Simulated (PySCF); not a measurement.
# C5H3F3O: results and run times by method

C5H3F3O (SMILES C#CCC(=O)C(F)(F)F) has 12 atoms, and is taken here as neutral and with spin multiplicity 1. A TDDFT calculation at the PBE0/def2-SVPD level (216 basis functions) took 31 s in PySCF, on 1 thread of an AMD EPYC 7B13 (Zen 3). Every run below took under a minute.

Neighbour distances: C–F 1.33 to 1.34 Å, C–O 1.19 Å, C–C 1.20 to 1.56 Å, C–H 1.05 to 1.10 Å. TDDFT calculations with polarisability, run with PySCF 2.14.0 (with in-house routines). Settings: density fitting. Each one ran with 1 thread of an AMD EPYC 7B13 (Zen 3).

| Method | Basis | Lowest singlet excitation (eV) | HOMO–LUMO gap (eV) | Wall time | Notes |
| --- | --- | --- | --- | --- | --- |
| PBE0 | def2-SVPD (216 functions) | 4.18 | 6.15 | 31 s | 6 singlets and 2 triplets; also fields on a grid |
| WP04 | aug-cc-pVDZ (234 functions) | 4.15 | 4.91 | 23 s | 3 singlets; Tamm–Dancoff |

No cost ratio is given, since the runs differ in settings.

Each time is the wall time of a single run on a host shared with other jobs, which makes it rough. The results hold for the settings shown, and need not be converged.
